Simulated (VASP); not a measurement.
# The cost of calculations on Sn

The system is a crystal of composition Sn. A relaxation of cell and atoms at the r²SCAN level (1 atom, 16×16×16 k mesh) finished in 87 min in VASP, with 1 MPI rank on an Intel Xeon (Emerald Rapids).

Starting cell: 1 atom, space group Immm, edges of 3.335 Å, angles of 119.1°, 108.2° and 101.6°, 27.87 Å³ per atom. Relaxations of cell and atoms, computed with VASP 6.6.1. Settings: a 16×16×16 k mesh; no spin polarisation.

| Method | Basis | Relaxed volume (Å³/atom) | Gap (eV) | Wall time | Hardware |
| --- | --- | --- | --- | --- | --- |
| PBE | PAW (Sn_d), 600 eV | 27.82 | none | 23 min | 1 MPI rank, AMD EPYC 7R13 (Zen 3) |
| PBEsol | PAW (Sn_d), 500 eV | 26.27 | none | 8.5 min | 1 MPI rank, Intel Xeon |
| r²SCAN | PAW (Sn_d), 550 eV | 27.17 | none | 87 min | 1 MPI rank, Intel Xeon (Emerald Rapids) |

No ratio to PBE is drawn for r²SCAN, since the runs differ in hardware and settings. The time of r²SCAN includes a first relaxation with PBE, which took 14 min.

Each step of the r²SCAN run was launched with `mpirun -np 1 vasp_std > vasp.out`.

Times are wall-clock times, each measured once on a shared host, where other jobs can slow it. Results belong to these settings; their convergence is not shown here.
